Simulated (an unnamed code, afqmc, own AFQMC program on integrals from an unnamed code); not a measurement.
# What PBE and CCSD(T) cost for ZrN

ZrN has 2 atoms, and is taken here as neutral and with spin multiplicity 2. A run at the CCSD(T)/def2-QZVPP level (138 basis functions) needed 30 s in the unnamed code, on one NVIDIA H100 GPU and 2 threads of an AMD EPYC 7R13 (Zen 3).

Neighbour distances: Zr–N 1.68 Å. Single points, computed with the unnamed code. Settings: core potential.

| Method | Basis | Energy (hartree) | Correlation energy (hartree) | Wall time | Hardware | Notes |
| --- | --- | --- | --- | --- | --- | --- |
| PBE | def2-SVP (45 functions) | −101.60696 | – | 4.9 s | 1 thread, AMD EPYC 7R13 (Zen 3) | unrestricted |
| r²SCAN | def2-SVP (45 functions) | −101.63426 | – | 9.5 s | 1 thread, AMD EPYC 7R13 (Zen 3) | unrestricted |
| HF | def2-SVP (45 functions) | −100.81493 | – | 1.9 s | 1 thread, AMD EPYC 7R13 (Zen 3) | unrestricted |
| B3LYP | def2-SVP (45 functions) | −101.66189 | – | 2.0 s | 1 thread, AMD EPYC 7R13 (Zen 3) | unrestricted |
| PBE0 | def2-SVP (45 functions) | −101.56913 | – | 2.4 s | 1 thread, AMD EPYC 7R13 (Zen 3) | unrestricted |
| ωB97M-V | def2-SVP (45 functions) | −101.53824 | – | 8.5 s | 1 thread, AMD EPYC 7R13 (Zen 3) | unrestricted |
| B2PLYP | def2-SVP (45 functions) | −101.44928 | – | 2.9 s | 1 thread, AMD EPYC 7R13 (Zen 3) | 5 frozen orbitals; unrestricted |
| RPA@PBE | def2-SVP (45 functions) | −101.19544 | −0.40423 | 8.0 s | 1 thread, AMD EPYC 7R13 (Zen 3) | 5 frozen orbitals; unrestricted |
| CCSD(T) | def2-SVP (45 functions) | −101.09385 | −0.27893 | 11 s | 1 thread, AMD EPYC 7R13 (Zen 3) | 5 frozen orbitals; unrestricted |
| CCSD(T) | def2-QZVPP (138 functions) | −101.24496 | −0.34124 | 30 s | 1 × NVIDIA H100 + 2 threads, AMD EPYC 7R13 (Zen 3) | 5 frozen orbitals; unrestricted |
| CCSDT(Q) | def2-SVP (45 functions) | −101.09669 | −0.28175 | 43 s | 1 thread, AMD EPYC 7R13 (Zen 3) | 5 frozen orbitals; unrestricted |
| CCSDTQ | def2-SVP (45 functions) | −101.09585 | −0.28289 | 60 s | 1 × NVIDIA H100 + 2 threads, AMD EPYC 7R13 (Zen 3) | 5 frozen orbitals; restricted open-shell |

No ratio to PBE/def2-SVP is drawn for the higher levels, because of different hardware or settings or searches for a lower state. CCSDT(Q)/def2-SVP lies 2.84 millihartree below CCSD(T)/def2-SVP. The T1 diagnostic reaches 0.056, so coupled cluster is less dependable here than usual.

Another geometry was used too. No bond of normal length joins Zr and N, which come within 3.77 Å. The geometry need not be a minimum. Single point, computed with afqmc (an in-house AFQMC program). Settings: def2-SVP (45 functions); unrestricted; 9 correlated electrons; integrals made beforehand; AFQMC/HF (phaseless, with the HF trial state; statistical error 1.29 millihartree). Result: energy −100.90249 hartree.

Another geometry was used too. Neighbour distances: Zr–N 1.77 Å. Single points, computed with the unnamed code. Settings: core potential.

| Method | Basis | Energy (hartree) | Wall time | Hardware | Notes |
| --- | --- | --- | --- | --- | --- |
| PBE | def2-QZVPP (138 functions) | −101.68770 | 5.5 s | 1 × NVIDIA H100 + 2 threads, AMD EPYC 7R13 (Zen 3) | unrestricted |
| SC-NEVPT2(7,5) | def2-SVP (45 functions) | −101.07755 | 3.1 s | 1 thread, Arm Neoverse V2 | frozen core; restricted open-shell |

No cost ratio is given, since the runs differ in hardware and settings.

The CCSD(T)/def2-QZVPP run was launched with `dft run in.yaml --threads 2 --pin off --events-out ev --progress --plain --max-ram 24576MiB --backend cuda --devices 0, --max-vram 18GiB`.

Times are wall-clock times, each measured once on a host shared with other jobs, which makes it rough. Other jobs may have used the GPU too. The unnamed code was a development build of December 2026, and later builds may differ in speed. Unless noted, its times include a search for a lower state from other starts. The results hold for the settings shown, and need not be converged.
